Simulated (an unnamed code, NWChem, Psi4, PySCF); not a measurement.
# The cost of calculations on C4H6

C4H6 has 10 atoms, and is taken here as neutral and with spin multiplicity 1. A run at the RPA@PBE/cc-pVQZ level (400 basis functions) finished in 9.0 s in the unnamed code, on one NVIDIA H100 GPU and 2 threads of an AMD EPYC 7R13 (Zen 3).

Neighbour distances: C–C 1.34 to 1.46 Å, C–H 1.08 to 1.09 Å. Single points, computed with the unnamed code.

| Method | Basis | Energy (hartree) | Correlation energy (hartree) | Wall time | Hardware | Notes |
| --- | --- | --- | --- | --- | --- | --- |
| PBE | cc-pVQZ (400 functions) | −155.83872 | – | 3.2 s | 1 × NVIDIA H100 + 2 threads, AMD EPYC 7R13 (Zen 3) | unrestricted |
| revPBE | cc-pVQZ (400 functions) | −156.01249 | – | 6.0 s | 1 × NVIDIA H100 + 2 threads, AMD EPYC 7R13 (Zen 3) | unrestricted |
| r²SCAN | cc-pVQZ (400 functions) | −155.95517 | – | 5.0 s | 1 × NVIDIA H100 + 2 threads, AMD EPYC 7R13 (Zen 3) | unrestricted |
| HF | cc-pVQZ (400 functions) | −154.99030 | – | 2.7 min | 1 thread, AMD EPYC 7R13 (Zen 3) | unrestricted |
| B3LYP | cc-pVQZ (400 functions) | −156.06719 | – | 5.5 s | 1 × NVIDIA H100 + 2 threads, AMD EPYC 7R13 (Zen 3) | unrestricted |
| PBE0 | cc-pVQZ (400 functions) | −155.85659 | – | 4.9 s | 1 × NVIDIA H100 + 2 threads, AMD EPYC 7R13 (Zen 3) | unrestricted |
| ωB97M-V | cc-pVQZ (400 functions) | −155.97105 | – | 9.0 s | 1 × NVIDIA H100 + 2 threads, AMD EPYC 7R13 (Zen 3) | unrestricted |
| B2PLYP | cc-pVQZ (400 functions) | −155.92067 | – | 12 s | 1 × NVIDIA H100 + 2 threads, AMD EPYC 7R13 (Zen 3) | 4 frozen orbitals; unrestricted |
| RPA@PBE | cc-pVQZ (400 functions) | −156.10964 | −1.16226 | 9.0 s | 1 × NVIDIA H100 + 2 threads, AMD EPYC 7R13 (Zen 3) | 4 frozen orbitals; unrestricted |
| SC-NEVPT2(8,8) | cc-pVDZ (86 functions) | −155.45801 | – | 4.1 s | 1 × NVIDIA H100 + 2 threads, AMD EPYC 7R13 (Zen 3) | frozen core |
| CCSD(T) | cc-pVDZ (86 functions) | −155.53564 | −0.59764 | 2.1 s | 1 × NVIDIA H100 + 2 threads, AMD EPYC 7R13 (Zen 3) | 4 frozen orbitals; unrestricted |
| CCSDT(Q) | 6-31G (48 functions) | −155.27465 | −0.40497 | 11 s | 1 × NVIDIA H100 + 2 threads, AMD EPYC 7R13 (Zen 3) | 4 frozen orbitals; unrestricted |
| CCSDTQ | STO-3G (26 functions) | −153.32785 | −0.28973 | 2.8 min | 1 × NVIDIA H100 + 2 threads, AMD EPYC 7R13 (Zen 3) | 4 frozen orbitals; unrestricted |

No ratio to PBE/cc-pVQZ is drawn for the higher levels, because of different settings or searches for a lower state. ⟨S²⟩ of the unrestricted determinant reaches 0.78, against 0.00 for a pure spin state. The T1 diagnostic reaches 0.075, so coupled cluster is less dependable here than usual.

Another geometry was used too. Neighbour distances: C–C 1.33 to 1.45 Å, C–H 1.08 to 1.09 Å. Single points, computed with Psi4 1.11. Settings: 6-31G* (68 functions).

| Method | Energy (hartree) | Correlation energy (hartree) | HOMO–LUMO gap (eV) | Notes |
| --- | --- | --- | --- | --- |
| PBE | −155.76244 | – | 4.12 | also forces |
| TPSS | −156.01531 | – | 4.28 | also forces |
| HF | −154.91825 | – | 12.17 | also forces |
| B3LYP | −155.98858 | – | 5.69 | also forces |
| B2PLYP | −155.78846 | – | – | 4 frozen orbitals; density fitting for correlation |
| MP2 | −155.41647 | −0.49822 | – | 4 frozen orbitals |
| MP3 | −155.45078 | −0.53252 | – | 4 frozen orbitals |
| CCSD(T) | −155.48074 | −0.56249 | – | 4 frozen orbitals |

MP2 gives 89 % of the correlation energy of CCSD(T).

Another geometry was used too. Neighbour distances: C–C 1.34 to 1.45 Å, C–H 1.09 to 1.10 Å. NMR calculations, run with PySCF 2.14.0 (with in-house routines). Settings: pcSseg-2 (228 functions); density fitting. Each run used 1 thread of an Arm Neoverse N1.

| Method | Mean C shielding (ppm) | Mean H shielding (ppm) | HOMO–LUMO gap (eV) |
| --- | --- | --- | --- |
| PBE | 40.9 | 25.34 | 3.96 |
| B3LYP | 40.0 | 25.61 | 5.46 |

Neighbour distances: C–C 1.33 to 1.45 Å, C–H 1.08 to 1.09 Å. Single points, computed with NWChem 7.3.0. Settings: 6-31G* (68 functions).

| Method | Energy (hartree) | Correlation energy (hartree) | HOMO–LUMO gap (eV) | Notes |
| --- | --- | --- | --- | --- |
| PBE | −155.76244 | – | – | also forces |
| r²SCAN | −155.87783 | – | 4.44 | also forces |
| HF | −154.91825 | – | 12.17 | also forces |
| B3LYP | −155.98858 | – | 5.69 | also forces |
| B2PLYP | −155.78853 | – | – | 4 frozen orbitals |
| MP2 | −155.41647 | −0.49822 | – | 4 frozen orbitals; also forces |
| MP3 | −155.45077 | −0.53252 | – | 4 frozen orbitals |
| CCSD(T) | −155.48074 | −0.56249 | – | 4 frozen orbitals |

MP2 gives 89 % of the correlation energy of CCSD(T).

The RPA@PBE/cc-pVQZ run was launched with `dft run in.yaml --threads 2 --pin off --events-out ev --progress --plain --max-ram 15360MiB --backend cuda --devices 0, --max-vram 18GiB`.

Times are wall-clock times, each measured once on a shared host, where other jobs can slow it. Other jobs may have used the GPU too. The times of the unnamed code are those of a development build of December 2026. Unless noted, its times include a search for a lower state from other starts. Results belong to these settings; their convergence is not shown here.
